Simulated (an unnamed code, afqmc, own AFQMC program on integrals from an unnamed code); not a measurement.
What PBE and CCSDT(Q) cost for SbH

SbH has 2 atoms, and is taken here as neutral and with spin multiplicity 3, which need not be its ground state. A run at the CCSDT(Q)/def2-TZVPP level (64 basis functions) needed 57 s in the unnamed code, on 1 thread of an Intel Xeon at 2.5 GHz. Every run below took under a minute.

Neighbour distances: Sb–H 1.71 Å. Single points, run with the unnamed code. Settings: core potential.

Method    Basis                       Energy (hartree)  Correlation energy (hartree)  Wall time  Hardware                                           Notes
PBE       def2-TZVPP (64 functions)   −240.80419        –                             4.1 s      1 thread, Intel Xeon at 2.5 GHz                    unrestricted
r²SCAN    def2-TZVPP (64 functions)   −240.90774        –                             5.5 s      1 thread, Intel Xeon at 2.5 GHz                    unrestricted
HF        def2-TZVPP (64 functions)   −239.83692        –                             2.2 s      1 thread, Intel Xeon at 2.5 GHz                    unrestricted
B3LYP     def2-TZVPP (64 functions)   −240.89689        –                             3.4 s      1 thread, Intel Xeon at 2.5 GHz                    unrestricted
HSE06     def2-TZVPP (64 functions)   −240.81713        –                             4.1 s      1 thread, Intel Xeon at 2.5 GHz                    unrestricted
PBE0      def2-TZVPP (64 functions)   −240.81876        –                             3.6 s      1 thread, Intel Xeon at 2.5 GHz                    unrestricted
B2PLYP    def2-TZVPP (64 functions)   −240.53291        –                             8.1 s      1 thread, Intel Xeon at 2.5 GHz                    9 frozen orbitals; unrestricted
MP2       def2-SVP (31 functions)     −239.92918        −0.09940                      1.5 s      1 thread, Intel Xeon at 2.5 GHz                    no frozen orbitals; unrestricted; also forces
RPA@PBE   def2-TZVPP (64 functions)   −240.00842        −0.18549                      4.9 s      1 thread, Intel Xeon at 2.5 GHz                    9 frozen orbitals; unrestricted
CCSD(T)   def2-TZVPP (64 functions)   −239.94376        −0.10684                      6.0 s      1 thread, Intel Xeon at 2.5 GHz                    9 frozen orbitals; unrestricted
CCSD(T)   def2-QZVPP (112 functions)  −239.95177        −0.11352                      3.8 s      1 × NVIDIA H100 + 1 thread, AMD EPYC 7R13 (Zen 3)  9 frozen orbitals; unrestricted
CCSDT(Q)  def2-TZVPP (64 functions)   −239.94453        −0.10760                      57 s       1 thread, Intel Xeon at 2.5 GHz                    9 frozen orbitals; unrestricted
CCSDTQ    def2-SVP (31 functions)     −239.91458        −0.08479                      5.5 s      1 × NVIDIA H100 + 1 thread, AMD EPYC 7R13 (Zen 3)  9 frozen orbitals; unrestricted
full CI   def2-SVP (31 functions)     −239.91399        –                             8.0 s      1 thread, Intel Xeon at 2.5 GHz                    9 frozen orbitals; restricted open-shell; also forces

No ratio to PBE/def2-TZVPP is drawn for the higher levels, because of different hardware or settings or searches for a lower state. CCSDT(Q)/def2-TZVPP lies 0.77 millihartree below CCSD(T)/def2-TZVPP. A busy host probably lengthened several of these runs.

The geometry is the same as above. Single point, run with afqmc (an in-house AFQMC program). Settings: def2-SVP (31 functions); unrestricted; 6 correlated electrons; integrals made beforehand; AFQMC/HF (phaseless, with the HF trial state; statistical error 0.42 millihartree) on one NVIDIA H100 GPU and 2 threads of an AMD EPYC 7R13 (Zen 3). Result: energy −239.91393 hartree.

The CCSDT(Q)/def2-TZVPP run was launched with:
    dft run in.yaml --threads 1 --pin off --events-out ev --progress --plain --max-ram 2393MiB

Times are wall-clock times, each measured once on a shared host, where other jobs can slow it. Other jobs may have used the GPU too. The unnamed code was a development build of December 2026, and later builds may differ in speed. Unless noted, its times include a search for a lower state from other starts. The results hold for the settings shown, and need not be converged.
